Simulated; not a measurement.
# The cost of calculations on CH3BN

CH3BN has 6 atoms, and is taken here with a charge of −1 and with spin multiplicity 1. A run at the CCSD(T)/def2-TZVPPD level (162 basis functions) took 17 s, on 2 threads of an Arm Neoverse V2. Every run below took under a minute.

Neighbour distances: C–N 1.30 Å, B–N 1.30 Å, C–H 1.09 Å, B–H 1.20 Å. Single points, computed with an electronic-structure code. Settings: def2-TZVPPD (162 functions). Each one ran with 2 threads of an Arm Neoverse V2.
- PBE-D4: 1.2 s; energy −119.36012 hartree
- r²SCAN-D4: 2.6 s; energy −119.43796 hartree
- B3LYP-D4: 1.4 s; energy −119.52915 hartree
- PBE0-D4: 1.2 s; energy −119.35868 hartree, HOMO–LUMO gap 2.63 eV
- ωB97M-V: 5.5 s; energy −119.44868 hartree
- CCSD(T) (3 frozen orbitals): 17 s; energy −119.24023 hartree, correlation energy −0.54516 hartree

On like hardware and at like settings, r²SCAN-D4 took about 2.2 times as long as PBE-D4, ωB97M-V about 4.6 times and CCSD(T) about 14 times. The highest filled level lies above zero in at least one run, where the extra charge is then held only by the finite basis.

The CCSD(T) run was launched with `dft run in.yaml --threads 2 --pin off --events-out ev --progress --plain --max-ram 4352MiB`.

Each time is the wall time of a single run on a host shared with other jobs, which makes it rough. The program was a development build of December 2026, and later builds may differ in speed. Unless noted, its times include a search for a lower state from other starts. Results belong to these settings; their convergence is not shown here.
